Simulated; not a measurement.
# VH6O3F3 at 3 levels of theory: results, times and hardware

VH6O3F3 has 13 atoms, and is taken here with a charge of +1 and with spin multiplicity 2. A run at the PBE0-D4/def2-TZVP level (267 basis functions) needed 42 s, on 4 threads of an Arm Neoverse V1. Every run below took under a minute.

Neighbour distances: V–F 1.80 to 1.87 Å, V–O 2.12 to 2.20 Å, O–H 0.97 to 0.98 Å. Single points, run with an electronic-structure code. Settings: def2-TZVP (267 functions); unrestricted; no search from other starts. Each one ran with 4 threads of an Arm Neoverse V1.
- PBE-D4 (started from an earlier run): 21 s; energy −1472.28134 hartree
- r²SCAN-D4 (started from an earlier run): 46 s; energy −1472.75945 hartree
- PBE0-D4: 42 s; energy −1472.24982 hartree

No ratio to PBE-D4 is drawn for r²SCAN-D4 or PBE0-D4, because of different settings or a start from an earlier run.

The PBE0-D4 run was launched with `dft run in.yaml --threads 4 --pin off --events-out ev --progress --plain --max-ram 8704MiB`.

Times are wall-clock times, each measured once on a shared host, where other jobs can slow it. The times of the program are those of a development build of December 2026. Results belong to these settings; their convergence is not shown here.
